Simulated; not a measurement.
# The cost of calculations on C4H5ClFN

C4H5ClFN (SMILES C=NC=C(Cl)CF) has 12 atoms, and is taken here as neutral and with spin multiplicity 1. A run at the CCSD(T)/def2-SVP level (127 basis functions) finished in 32 s, on 2 threads of an Arm Neoverse V1.

Neighbour distances include: C–Cl 1.73 Å, C–F 1.37 Å, C–N 1.28 to 1.38 Å, C–C 1.35 to 1.50 Å. Single points, run with an electronic-structure code. Each run used 2 threads of an Arm Neoverse V1.

| Method | Basis | Energy (hartree) | Correlation energy (hartree) | Wall time | Notes |
| --- | --- | --- | --- | --- | --- |
| MP2 | def2-TZVPP (298 functions) | −769.12634 | −1.27877 | 14 s | 11 frozen orbitals |
| CCSD(T) | def2-SVP (127 functions) | −768.42461 | −1.09719 | 32 s | 11 frozen orbitals |

No cost ratio is given, since the runs differ in settings.

Another geometry was used too. Neighbour distances include: C–Cl 1.74 Å, C–F 1.37 Å, C–N 1.25 to 1.36 Å, C–C 1.34 to 1.50 Å. Single point, computed with an electronic-structure code. Settings: def2-SVP (127 functions); no search from other starts. r²SCAN-D4 took 2.8 s on 2 threads of an Arm Neoverse V1. Result: energy −769.59565 hartree.

The CCSD(T)/def2-SVP run was launched with `dft run input.yaml --threads 2 --pin off --max-ram 4350MiB --events-out events.jsonl --progress --plain --runs-dir runs`.

Each time is the wall time of a single run on a host shared with other jobs, which makes it rough. The times of the program are those of a development build of December 2026. Unless noted, its times include a search for a lower state from other starts. Results belong to these settings; their convergence is not shown here.
